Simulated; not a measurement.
# What r²SCAN and CCSD(T) cost for C5H2N4

C5H2N4 (SMILES N#Cc1ccnn1C#N) has 11 atoms, and is taken here as neutral and with spin multiplicity 1. A run at the CCSD(T)/def2-SVP level (136 basis functions) needed 76 s, on 2 threads of an Intel Xeon at 2.5 GHz (Skylake/Cascade Lake). Every run below took under five minutes.

Neighbour distances: N–N 1.35 Å, C–N 1.16 to 1.39 Å, C–C 1.38 to 1.42 Å, C–H 1.09 Å. Single points, run with an electronic-structure code. Each run used 2 threads of an Intel Xeon at 2.5 GHz (Skylake/Cascade Lake).

| Method | Basis | Energy (hartree) | Correlation energy (hartree) | Wall time | Notes |
| --- | --- | --- | --- | --- | --- |
| MP2 | def2-TZVPP (307 functions) | −409.89776 | −1.53272 | 37 s | 9 frozen orbitals |
| CCSD(T) | def2-SVP (136 functions) | −409.23848 | −1.34007 | 76 s | 9 frozen orbitals |

No cost ratio is given, since the runs differ in settings.

Another geometry was used too. Neighbour distances: N–N 1.34 Å, C–N 1.14 to 1.38 Å, C–C 1.38 to 1.41 Å, C–H 1.07 Å. Single point, computed with an electronic-structure code. Settings: def2-SVP (136 functions); no search from other starts. r²SCAN-D4 took 4.8 s on 2 threads of an Intel Xeon at 2.5 GHz (Skylake/Cascade Lake). Result: energy −410.11792 hartree, HOMO–LUMO gap 4.54 eV.

The CCSD(T)/def2-SVP run was launched with `dft run input.yaml --threads 2 --pin off --max-ram 5220MiB --events-out events.jsonl --progress --plain --runs-dir runs`.

Times are wall-clock times, each measured once on a host shared with other jobs, which makes it rough. The program was a development build of December 2026, and later builds may differ in speed. Unless noted, its times include a search for a lower state from other starts. The results hold for the settings shown, and need not be converged.
